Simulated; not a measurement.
# The cost of calculations on C2H3BS

C2H3BS has 7 atoms, and is taken here as neutral and with spin multiplicity 1. A run at the CCSD(T)/def2-TZVPP level (177 basis functions) took 51 s, on 2 threads of an Intel Xeon 6975P-C (Granite Rapids). Every run below took under a minute.

Neighbour distances: C–S 1.57 Å, B–C 1.38 to 1.52 Å, C–H 1.09 to 1.10 Å. Single points, run with an electronic-structure code. Settings: def2-TZVPP (177 functions). Hardware for each run: 2 threads of an Intel Xeon 6975P-C (Granite Rapids).

| Method | Energy (hartree) | Correlation energy (hartree) | HOMO–LUMO gap (eV) | Wall time | Notes |
| --- | --- | --- | --- | --- | --- |
| PBE-D4 | −500.70266 | – | – | 4.4 s |  |
| r²SCAN-D4 | −500.91980 | – | – | 9.5 s |  |
| B3LYP-D4 | −501.04797 | – | – | 7.0 s |  |
| PBE0-D4 | −500.74115 | – | 1.55 | 4.8 s |  |
| ωB97M-V | −500.94201 | – | – | 14 s |  |
| CCSD(T) | −500.29360 | −0.64629 | – | 51 s | 8 frozen orbitals |

On like hardware and at like settings, r²SCAN-D4 took about 2.2 times as long as PBE-D4, ωB97M-V about 3.1 times and CCSD(T) about 12 times.

The CCSD(T) run was launched with `dft run in.yaml --threads 2 --pin off --events-out ev --progress --plain --max-ram 4352MiB`.

Times are wall-clock times, each measured once on a host shared with other jobs, which makes it rough. The times of the program are those of a development build of December 2026. Unless noted, its times include a search for a lower state from other starts. The results hold for the settings shown, and need not be converged.
